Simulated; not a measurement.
How long does PBE0 take for C9H23NO3Ti?

C9H23NO3Ti has 37 atoms, and is taken here with a charge of +1 and with spin multiplicity 2. A run at the PBE0-D4/def2-TZVP level (586 basis functions) took 13 s, on one NVIDIA H100 GPU and 2 threads of an AMD EPYC 7R13 (Zen 3). Every run below took under five minutes.

Neighbour distances include: Ti–O 1.80 Å, Ti–N 1.89 Å, C–O 1.41 Å, C–C 1.52 Å. Single points, computed with an electronic-structure code. Settings: def2-TZVP (586 functions); unrestricted; no search from other starts; density fitting. Hardware for each run: one NVIDIA H100 GPU and 2 threads of an AMD EPYC 7R13 (Zen 3).

Method      Energy (hartree)  Wall time  Notes
PBE-D4      −1485.88394       9.5 s      started from an earlier run
PBE0-D4     −1485.92216       13 s
r²SCAN0-D4  −1486.35850       9.5 s      started from an earlier run

No ratio to PBE-D4 is drawn for PBE0-D4 or r²SCAN0-D4, because of different settings or a start from an earlier run.

The starting geometry is the same as above. Geometry optimisation, computed with an electronic-structure code. Settings: def2-SVP (328 functions); unrestricted; no search from other starts. r²SCAN-D4 took 3.0 min on one NVIDIA H100 GPU and 2 threads of an AMD EPYC 7R13 (Zen 3). Result: energy −1485.68742 hartree.

The PBE0-D4/def2-TZVP run was launched with:
    dft run in.yaml --threads 2 --pin off --events-out ev --progress --plain --max-ram 22528MiB --backend cuda --devices 0, --max-vram 18GiB

Times are wall-clock times, each measured once on a shared host, where other jobs can slow it. Other jobs may have used the GPU too. The program was a development build of December 2026, and later builds may differ in speed. The results hold for the settings shown, and need not be converged.
